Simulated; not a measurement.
# What HF and r²SCAN cost for C4H9Al

C4H9Al (SMILES C=C(C)[CH2][AlH2]) has 14 atoms, and is taken here as neutral and with spin multiplicity 1. A run at the r²SCAN-D4/def2-SVP level (119 basis functions) took 1.4 s, on 2 threads of an Intel Xeon Platinum 8488C (Sapphire Rapids). Every run below took under ten seconds.

Neighbour distances: Al–C 2.01 Å, C–C 1.33 to 1.50 Å, Al–H 1.55 Å, C–H 1.08 to 1.10 Å. Single points, computed with an electronic-structure code. Hardware for each run: 2 threads of an Intel Xeon Platinum 8488C (Sapphire Rapids).
- r²SCAN-D4 (def2-SVP, 119 functions; no search from other starts): 1.4 s; energy −399.90444 hartree
- HF (STO-3G, 38 functions): 0.18 s; energy −393.82986 hartree

No ratio is drawn from the two times, since the runs differ in settings.

The r²SCAN-D4/def2-SVP run was launched with `dft run input.yaml --threads 2 --pin off --max-ram 4350MiB --events-out events.jsonl --progress --plain --runs-dir runs`.

Each time is the wall time of a single run on a host shared with other jobs, which makes it rough. The program was a development build of December 2026, and later builds may differ in speed. Unless noted, its times include a search for a lower state from other starts. The results hold for the settings shown, and need not be converged.
